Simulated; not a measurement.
# How long does MP2 take for Al11?

Al11 has 11 atoms, and is taken here as neutral and with spin multiplicity 2. A run at the MP2/def2-SVP level (198 basis functions) took 14 s, on 6 threads of an Intel Xeon at 2.7 GHz, building on an earlier run. Every run below took under five minutes.

Neighbour distances: Al–Al 2.51 to 2.93 Å. Single points, run with an electronic-structure code. Settings: unrestricted; no search from other starts; started from an earlier run. Each one ran with 6 threads of an Intel Xeon at 2.7 GHz.

| Method | Basis | Energy (hartree) | Correlation energy (hartree) | Dipole (D) | Wall time | Notes |
| --- | --- | --- | --- | --- | --- | --- |
| PBE-D4 | def2-TZVP (407 functions) | −2665.51987 | – | 0.46 | 31 s | also forces |
| r²SCAN-D4 | def2-TZVP (407 functions) | −2666.65160 | – | – | 2.1 min |  |
| HF | def2-TZVP (407 functions) | −2661.07587 | – | – | 72 s |  |
| PBE0-D4 | def2-TZVP (407 functions) | −2665.71801 | – | – | 99 s |  |
| MP2 | def2-SVP (198 functions) | −2660.89552 | −0.74777 | – | 14 s | 55 frozen orbitals |

No ratio to PBE-D4/def2-TZVP is drawn for r²SCAN-D4/def2-TZVP, PBE0-D4/def2-TZVP or MP2/def2-SVP, since the runs differ in settings. ⟨S²⟩ of the unrestricted determinant reaches 3.34, against 0.75 for a pure spin state.

The MP2/def2-SVP run was launched with `dft run in.yaml --threads 6 --pin off --events-out ev --progress --plain --max-ram 7833MiB`.

Each time is the wall time of a single run on a host shared with other jobs, which makes it rough. The program was a development build of December 2026, and later builds may differ in speed. The results hold for the settings shown, and need not be converged.
